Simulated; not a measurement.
# What PBEsol and HSE06 cost for Ge32Si32H

The system is a supercell of composition Ge32Si32H with a charge of −1 per cell. A run at the HSE06 level (65 atoms, 1×1×1 shifted k mesh) needed 34 s, on one NVIDIA GB300 GPU and 8 threads of an Arm Neoverse V2. Every run below took under a minute.

Cell: 65 atoms, edges of 11.079 Å, angles of 90°, 20.92 Å³ per atom. Single point with forces, populations and analysis of states, run with an electronic-structure code. Settings: plane waves to 420 eV with PAW; a 1×1×1 shifted k mesh; no spin polarisation; symmetry off. HSE06 took 34 s on one NVIDIA GB300 GPU and 8 threads of an Arm Neoverse V2. Result: gap 1.19 eV, largest force 0.204 eV/Å.

Starting cell: 65 atoms, edges of 11.079 Å, angles of 90°, 20.92 Å³ per atom. Its atoms' positions may differ from those above. Relaxation of the atoms, computed with an electronic-structure code. Further output: populations. Settings: plane waves to 420 eV with PAW; a 1×1×1 shifted k mesh; no spin polarisation; symmetry off. PBEsol took 28 s on one NVIDIA GB300 GPU and 8 threads of an Arm Neoverse V2. Result: gap 0.98 eV.

The HSE06 run was launched with `dft run in.yaml --threads 8 --pin off --max-ram 118750MiB --runs-dir r --events-out ev --progress --plain --backend cuda --devices 0,`.

Each time is the wall time of a single run on a shared host, where other jobs can slow it. Other jobs may have used the GPU too. The times of the program are those of a development build of December 2026. Gaps lie between the cell's highest filled and lowest empty level on the k mesh. Results belong to these settings; their convergence is not shown here.
